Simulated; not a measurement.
# Au3CuSe3 at 2 levels of theory: results, times and hardware

The system is a crystal of composition Au3CuSe3. A run at the r²SCAN level (7 atoms, 6×6×6 k mesh) took 1.8 min, on 1 thread of an Intel Xeon at 2.5 GHz (Skylake/Cascade Lake). Every run below took under five minutes.

Cell: 7 atoms, space group R-3m, edges of 5.561 Å, angles of 78.9°, 23.34 Å³ per atom. Single points with forces and stress, computed with an electronic-structure code. Settings: a 6×6×6 k mesh; no spin polarisation. Hardware for each run: 1 thread of an Intel Xeon at 2.5 GHz (Skylake/Cascade Lake).
- PBE (plane waves to 420 eV with PAW): 42 s; no gap, pressure 0.0 GPa, largest force 0.007 eV/Å
- r²SCAN (plane waves to 500 eV with PAW): 1.8 min; no gap, pressure −2.1 GPa, largest force 0.015 eV/Å

No ratio is drawn from the two times, since the runs differ in settings.

The r²SCAN run was launched with `dft run input.yaml --threads 1 --pin off --max-ram 2560MiB --backend cpu --events-out ev --progress --plain --runs-dir out`.

Each time is the wall time of a single run on a shared host, where other jobs can slow it. The program was a development build of December 2026, and later builds may differ in speed. Results belong to these settings; their convergence is not shown here.
